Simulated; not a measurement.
# What LDA and CCSD(T) cost for C2H2ClGe

C2H2ClGe (SMILES [C]#[C][GeH2][Cl]) has 6 atoms, and is taken here as neutral and with spin multiplicity 2. A run at the CCSD(T)/def2-TZVPP level (180 basis functions) took 3.8 min, on 4 threads of an Arm Neoverse V1.

Neighbour distances: Ge–Cl 2.15 Å, Ge–C 1.90 Å, C–C 1.21 Å, Ge–H 1.53 Å. Single points, run with an electronic-structure code. Settings: unrestricted. Each run used 4 threads of an Arm Neoverse V1.

| Method | Basis | Energy (hartree) | Correlation energy (hartree) | Dipole (D) | Wall time | Notes |
| --- | --- | --- | --- | --- | --- | --- |
| LDA | def2-TZVPP (180 functions) | −2609.13448 | – | – | 3.3 s |  |
| BLYP-D4 | def2-TZVPP (180 functions) | −2614.55065 | – | – | 6.5 s |  |
| B97M-V | def2-TZVPP (180 functions) | −2614.00981 | – | – | 18 s |  |
| r²SCAN-D4 | def2-TZVPP (180 functions) | −2614.43124 | – | 1.64 | 10 s | also forces |
| HSE06-D4 | def2-TZVPP (180 functions) | −2613.99373 | – | – | 9.5 s |  |
| PBE0-D4 | def2-TZVPP (180 functions) | −2614.00549 | – | – | 8.0 s |  |
| ωB97X-V | def2-TZVPP (180 functions) | −2614.22623 | – | – | 33 s |  |
| PBE-QIDH | def2-TZVPP (180 functions) | −2613.57602 | – | – | 10 s | 16 frozen orbitals |
| MP2 | def2-QZVPP (333 functions) | −2612.73180 | −0.96962 | – | 2.5 min | 16 frozen orbitals |
| RPA@PBE | def2-TZVPP (180 functions) | −2612.77358 | −1.14287 | – | 12 s | 16 frozen orbitals |
| CCSD(T) | def2-TZVPP (180 functions) | −2612.46187 | −0.75717 | – | 3.8 min | 16 frozen orbitals |

No ratio to LDA/def2-TZVPP is drawn for the higher levels, because of different settings or searches for a lower state. ⟨S²⟩ of the unrestricted determinant reaches 1.16, against 0.75 for a pure spin state.

The CCSD(T)/def2-TZVPP run was launched with `dft run in.yaml --threads 4 --pin off --events-out ev --progress --plain --max-ram 10444MiB`.

Each time is the wall time of a single run on a shared host, where other jobs can slow it. The times of the program are those of a development build of December 2026. Unless noted, its times include a search for a lower state from other starts. The results hold for the settings shown, and need not be converged.
